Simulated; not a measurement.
# SiSbH3F: results and run times by method

SiSbH3F (SMILES F[SiH2][SbH-]) has 6 atoms, and is taken here with a charge of −1 and with spin multiplicity 1. A run at the r²SCAN-D4/def2-SVPD level (103 basis functions) needed 6.0 s, on 1 thread of an AMD EPYC (Zen 3). Every run below took under ten seconds.

Neighbour distances: Si–Sb 2.44 Å, Si–F 1.59 Å, Sb–H 1.52 Å, Si–H 1.43 Å. Single points, computed with an electronic-structure code. Each run used 1 thread of an AMD EPYC (Zen 3).

| Method | Basis | Energy (hartree) | HOMO–LUMO gap (eV) | Wall time | Notes |
| --- | --- | --- | --- | --- | --- |
| r²SCAN-D4 | def2-SVPD (103 functions) | −631.24630 | 1.58 | 6.0 s | no search from other starts; core potential |
| HF | STO-3G (44 functions) | −6636.49743 | – | 1.3 s |  |

No cost ratio is given, since the runs differ in settings. The highest filled level lies above zero in at least one run, where the extra charge is then held only by the finite basis.

The r²SCAN-D4/def2-SVPD run was launched with `dft run input.yaml --threads 1 --pin off --max-ram 2610MiB --events-out events.jsonl --progress --plain --runs-dir runs`.

Times are wall-clock times, each measured once on a host shared with other jobs, which makes it rough. The times of the program are those of a development build of December 2026. Unless noted, its times include a search for a lower state from other starts. Results belong to these settings; their convergence is not shown here.
